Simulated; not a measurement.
# How long does CCSD(T) take for C3H11OPSi?

C3H11OPSi (SMILES CCCO[SiH2]P) has 17 atoms, and is taken here as neutral and with spin multiplicity 1. A run at the CCSD(T)/def2-SVP level (147 basis functions) needed 22 s, on 4 threads of an Arm Neoverse V2. Every run below took under a minute.

Neighbour distances include: Si–P 2.27 Å, Si–O 1.68 Å, C–O 1.43 Å, C–C 1.52 to 1.53 Å. Single points, run with an electronic-structure code. Each one ran with 4 threads of an Arm Neoverse V2.

| Method | Basis | Energy (hartree) | Correlation energy (hartree) | Wall time | Notes |
| --- | --- | --- | --- | --- | --- |
| MP2 | def2-TZVPP (362 functions) | −825.72399 | −1.04528 | 8.4 s | 14 frozen orbitals |
| CCSD(T) | def2-SVP (147 functions) | −825.18060 | −0.94787 | 22 s | 14 frozen orbitals |

No cost ratio is given, since the runs differ in settings.

Another geometry was used too. Neighbour distances include: Si–P 2.25 Å, Si–O 1.62 Å, C–O 1.40 Å, C–C 1.52 to 1.53 Å. Single point, run with an electronic-structure code. Settings: def2-SVP (147 functions); no search from other starts. r²SCAN-D4 took 1.7 s on 4 threads of an Arm Neoverse V2. Result: energy −826.52246 hartree.

The CCSD(T)/def2-SVP run was launched with `dft run input.yaml --threads 4 --pin off --max-ram 7830MiB --events-out events.jsonl --progress --plain --runs-dir runs`.

Each time is the wall time of a single run on a shared host, where other jobs can slow it. The times of the program are those of a development build of December 2026. Unless noted, its times include a search for a lower state from other starts. Results belong to these settings; their convergence is not shown here.
